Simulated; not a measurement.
# The cost of calculations on KAgSe

The system is a crystal of composition KAgSe. A run at the HSE06 level (6 atoms, 4×4×2 k mesh) finished in 70 s, on one NVIDIA H100 GPU and 2 threads of an AMD EPYC 7R13 (Zen 3). Every run below took under five minutes.

Cell: 6 atoms, space group P4/nmm, edges of 4.510, 4.510 and 7.689 Å, angles of 90°, 26.06 Å³ per atom. Single points, computed with an electronic-structure code. Settings: no spin polarisation.
- PBE (plane waves to 420 eV with PAW; 4×4×4 mesh; also optical spectra): 87 s on 2 threads of an AMD EPYC 7R13 (Zen 3); gap 0.49 eV
- r²SCAN (plane waves to 500 eV with PAW; 4×4×4 mesh; also bands on a path and Wannier functions): 18 s on 2 threads of an AMD EPYC 7R13 (Zen 3); gap 0.94 eV
- HSE06 (plane waves to 420 eV with PAW; 4×4×2 mesh; also forces, stress, bands on a path and fields on a grid): 70 s on one NVIDIA H100 GPU and 2 threads of an AMD EPYC 7R13 (Zen 3); gap 1.40 eV, pressure 0.5 GPa, largest force 0.033 eV/Å

No ratio to PBE is drawn for r²SCAN or HSE06, since the runs differ in hardware or settings.

Starting cell: 6 atoms, space group P4/nmm, edges of 4.520, 4.520 and 7.590 Å, angles of 90°, 25.84 Å³ per atom. Relaxation of cell and atoms, run with an electronic-structure code. Further output: fields on a grid. Settings: plane waves to 500 eV with PAW; a 6×6×4 k mesh; no spin polarisation. r²SCAN took 2.9 min on 1 thread of an Arm Neoverse V2. Result: relaxed volume 26.06 Å³/atom, gap 0.94 eV.

The r²SCAN (relaxation) run was launched with `dft run input.yaml --threads 1 --pin off --max-ram 2560MiB --backend cpu --events-out ev --progress --plain --runs-dir out`.

Each time is the wall time of a single run on a shared host, where other jobs can slow it. Other jobs may have used the GPU too. The program was a development build of December 2026, and later builds may differ in speed. Gaps are read on the k mesh, which can miss the band edges. Results belong to these settings; their convergence is not shown here.
